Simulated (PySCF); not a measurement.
# C7H11F at 3 levels of theory: results, times and hardware

C7H11F (SMILES CC1=C(F)CCCC1) has 19 atoms, and is taken here as neutral and with spin multiplicity 1. A TDDFT calculation at the PBE0/def2-SVPD level (251 basis functions) needed 47 s in PySCF, on 1 thread of an Intel Xeon Platinum 8581C (Emerald Rapids).

Neighbour distances: C–F 1.36 Å, C–C 1.33 to 1.53 Å, C–H 1.09 to 1.10 Å. TDDFT calculations with polarisability, run with PySCF 2.14.0 (with in-house routines). Settings: density fitting.
- CAM-B3LYP (6-31G, 94 functions; 1 singlet and 5 triplets): 13 s on 1 thread of an Intel Xeon Platinum 8581C (Emerald Rapids); lowest singlet excitation 7.43 eV, HOMO–LUMO gap 10.10 eV
- PBE0 (def2-SVPD, 251 functions; 6 singlets and 2 triplets): 47 s on 1 thread of an Intel Xeon Platinum 8581C (Emerald Rapids); lowest singlet excitation 6.18 eV, HOMO–LUMO gap 7.20 eV
- ωB97X (def2-SVPD, 251 functions; 3 singlets and 5 triplets; Tamm–Dancoff): 47 s on 1 thread of an Arm Neoverse V1; lowest singlet excitation 6.91 eV, HOMO–LUMO gap 11.42 eV

No ratio to CAM-B3LYP/6-31G is drawn for PBE0/def2-SVPD or ωB97X/def2-SVPD, since the runs differ in hardware or settings.

Each time is the wall time of a single run on a host shared with other jobs, which makes it rough. The results hold for the settings shown, and need not be converged.
